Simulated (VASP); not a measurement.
# What PBE and PBE0 cost for KAgCl2

The system is a crystal of composition KAgCl2. A run at the PBE0 level (4 atoms, 4×4×4 k mesh) finished in 27 min in VASP, with 1 MPI rank on an Intel Xeon Platinum 8488C (Sapphire Rapids).

Cell: 4 atoms, space group P4/mmm, edges of 4.176, 4.176 and 5.874 Å, angles of 90°, 25.60 Å³ per atom. Single points with forces and stress, computed with VASP 6.6.1. Hardware for each run: 1 MPI rank on an Intel Xeon Platinum 8488C (Sapphire Rapids).

| Method | Basis | k mesh | Gap (eV) | Pressure (GPa) | Wall time | Notes |
| --- | --- | --- | --- | --- | --- | --- |
| PBE+SOC | PAW (Ag, Cl, K_sv), 500 eV | 6×6×4 | – | 1.2 | 3.5 min | noncollinear spin; also populations |
| PBE0 | PAW (Ag, Cl, K_sv), 400 eV | 4×4×4 | 3.68 | 0.7 | 27 min | no spin polarisation |

No ratio is drawn from the two times, since the runs differ in settings. The time of PBE0 includes a first step with PBE, which took 14 s. A busy host probably lengthened the run of PBE+SOC.

Each step of the PBE0 run was launched with `mpirun -np 1 vasp_std > vasp.out`.

Each time is the wall time of a single run on a shared host, where other jobs can slow it. Gaps are read on the k mesh, which can miss the band edges. The results hold for the settings shown, and need not be converged.
